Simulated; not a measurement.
# What PBE and PBE0 cost for CuN3H9F

CuN3H9F has 14 atoms, and is taken here with a charge of +2 and with spin multiplicity 1. A run at the PBE0-D4/def2-TZVP level (223 basis functions) needed 4.1 s, on 4 threads of an Arm Neoverse V1. Every run below took under ten seconds.

Neighbour distances: Cu–F 1.86 Å, Cu–N 2.05 to 2.06 Å, N–H 1.03 to 1.04 Å. Single points, computed with an electronic-structure code. Settings: def2-TZVP (223 functions); no search from other starts. Each run used 4 threads of an Arm Neoverse V1.
- LDA (started from an earlier run): 1.6 s; energy −1904.74181 hartree, HOMO–LUMO gap 1.32 eV
- PBE-D4 (started from an earlier run): 2.6 s; energy −1909.00814 hartree, HOMO–LUMO gap 1.35 eV
- PBE0-D4: 4.1 s; energy −1908.98366 hartree, HOMO–LUMO gap 4.13 eV

No ratio to PBE-D4 is drawn for PBE0-D4, since the runs differ in settings.

The PBE0-D4 run was launched with `dft run in.yaml --threads 4 --pin off --events-out ev --progress --plain --max-ram 4787MiB`.

Times are wall-clock times, each measured once on a shared host, where other jobs can slow it. The program was a development build of December 2026, and later builds may differ in speed. Results belong to these settings; their convergence is not shown here.
